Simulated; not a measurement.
# Timings for Al2H3SO: PBE, CCSD(T) and more

Al2H3SO has 7 atoms, and is taken here with a charge of −1 and with spin multiplicity 1. A run at the CCSD(T)/def2-TZVPPD level (238 basis functions) needed 3.3 min, on 2 threads of an Intel Xeon 6975P-C (Granite Rapids).

Neighbour distances include: Al–S 2.27 Å, Al–Al 2.49 Å, Al–O 1.74 to 1.75 Å, S–H 1.34 Å. Single points, run with an electronic-structure code. Settings: def2-TZVPPD (238 functions). Each one ran with 2 threads of an Intel Xeon 6975P-C (Granite Rapids).
- PBE-D4: 3.5 s; energy −959.78233 hartree
- r²SCAN-D4: 7.5 s; energy −960.18787 hartree
- B3LYP-D4: 5.5 s; energy −960.37899 hartree
- PBE0-D4: 5.5 s; energy −959.85550 hartree, HOMO–LUMO gap 3.54 eV
- ωB97M-V: 14 s; energy −960.22271 hartree
- CCSD(T) (16 frozen orbitals): 3.3 min; energy −958.83171 hartree, correlation energy −0.65793 hartree

At the same numerical settings on the same kind of machine, r²SCAN-D4 took about 2.2 times as long as PBE-D4, ωB97M-V about 4.1 times and CCSD(T) about 57 times.

The CCSD(T) run was launched with `dft run in.yaml --threads 2 --pin off --events-out ev --progress --plain --max-ram 4352MiB`.

Each time is the wall time of a single run on a host shared with other jobs, which makes it rough. The program was a development build of December 2026, and later builds may differ in speed. Unless noted, its times include a search for a lower state from other starts. The results hold for the settings shown, and need not be converged.
